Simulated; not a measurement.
# Timings for BSiHF: r²SCAN, CCSD(T) and more

BSiHF (SMILES FB=[SiH+]) has 4 atoms, and is taken here with a charge of +1 and with spin multiplicity 1. A run at the CCSD(T)/def2-TZVPP level (118 basis functions) took 17 s, on 1 thread of an AMD EPYC (Zen 3). Every run below took under a minute.

Neighbour distances: B–Si 2.13 Å, B–F 1.23 Å, Si–H 1.52 Å. Single points, computed with an electronic-structure code. Each run used 1 thread of an AMD EPYC (Zen 3).
- PBE0 (def2-TZVPD, 129 functions; also forces): 6.3 s; energy −414.23751 hartree, HOMO–LUMO gap 3.81 eV
- CCSD(T) (def2-TZVPP, 118 functions; 7 frozen orbitals): 17 s; energy −413.83355 hartree, correlation energy −0.44705 hartree

No ratio is drawn from the two times, since the runs differ in settings.

Another geometry was used too. Neighbour distances: B–Si 1.90 Å, B–F 1.25 Å, Si–H 1.46 Å. Single point, computed with an electronic-structure code. Settings: def2-SVP (51 functions); no search from other starts. r²SCAN-D4 took 2.0 s on 1 thread of an AMD EPYC (Zen 3). Result: energy −414.11418 hartree, HOMO–LUMO gap 0.78 eV.

The CCSD(T)/def2-TZVPP run was launched with `dft run input.yaml --threads 1 --pin off --max-ram 2610MiB --events-out events.jsonl --progress --plain --runs-dir runs`.

Each time is the wall time of a single run on a shared host, where other jobs can slow it. The program was a development build of December 2026, and later builds may differ in speed. Unless noted, its times include a search for a lower state from other starts. The results hold for the settings shown, and need not be converged.
